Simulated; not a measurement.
# WSe3: results and run times by method

The system is a crystal of composition WSe3. A run at the r²SCAN level (4 atoms, 12×12×4 k mesh) needed 32 s, on 1 thread of an Intel Xeon Platinum 8488C (Sapphire Rapids). Every run below took under five minutes.

Starting cell: 4 atoms, space group P3m1, edges of 3.197, 3.197 and 10.326 Å, angles of 90°, 90° and 120°, 22.85 Å³ per atom. Relaxation of cell and atoms, computed with an electronic-structure code. Settings: plane waves to 420 eV with PAW; a 12×12×4 k mesh; no spin polarisation. PBE took 65 s on 1 thread of an Intel Xeon Platinum 8488C (Sapphire Rapids). Result: relaxed volume 22.99 Å³/atom, no gap.

Another cell: 4 atoms, space group P3m1, edges of 3.207, 3.207 and 10.327 Å, angles of 90°, 90° and 120°, 22.99 Å³ per atom. Single point with forces and stress, computed with an electronic-structure code. Settings: plane waves to 500 eV with PAW; a 12×12×4 k mesh; no spin polarisation. r²SCAN took 32 s on 1 thread of an Intel Xeon Platinum 8488C (Sapphire Rapids). Result: no gap, pressure −1.4 GPa, largest force 0.434 eV/Å.

The r²SCAN run was launched with `dft run input.yaml --threads 1 --pin off --max-ram 2560MiB --backend cpu --events-out ev --progress --plain --runs-dir out`.

Times are wall-clock times, each measured once on a shared host, where other jobs can slow it. The times of the program are those of a development build of December 2026. The results hold for the settings shown, and need not be converged.
